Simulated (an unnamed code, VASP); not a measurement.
# The cost of calculations on Ba3MgTe4

The system is a crystal of composition Ba3MgTe4. A relaxation of cell and atoms at the r²SCAN+rVV10 level (8 atoms, 4×4×4 k mesh) needed 73 min in VASP, with 1 MPI rank on an AMD EPYC (Zen 5).

Starting cell: 8 atoms, space group I-43m, edges of 7.126 Å, angles of 109.5°, 34.82 Å³ per atom. Relaxation of cell and atoms, computed with VASP 6.6.1. Settings: plane waves to 660 eV with PAW (Ba_sv, Mg, Te); a 4×4×4 k mesh; no spin polarisation. r²SCAN+rVV10 took 73 min with 1 MPI rank on an AMD EPYC (Zen 5). Result: relaxed volume 36.70 Å³/atom, gap 1.84 eV.

The time of r²SCAN+rVV10 includes a first relaxation with PBE, which took 8.9 min.

Starting cell: 8 atoms, space group I-43m, edges of 7.265 Å, angles of 109.5°, 36.90 Å³ per atom. Relaxation of cell and atoms, run with the unnamed code. Settings: plane waves to 420 eV with PAW; a 4×4×4 k mesh; no spin polarisation; PBEsol. Result: relaxed volume 34.82 Å³/atom, gap 1.40 eV.

Each step of the r²SCAN+rVV10 run was launched with `mpirun -np 1 vasp_std > vasp.out`.

Each time is the wall time of a single run on a host shared with other jobs, which makes it rough. The unnamed code was a development build of December 2026. Gaps are read on the k mesh, which can miss the band edges. The results hold for the settings shown, and need not be converged.
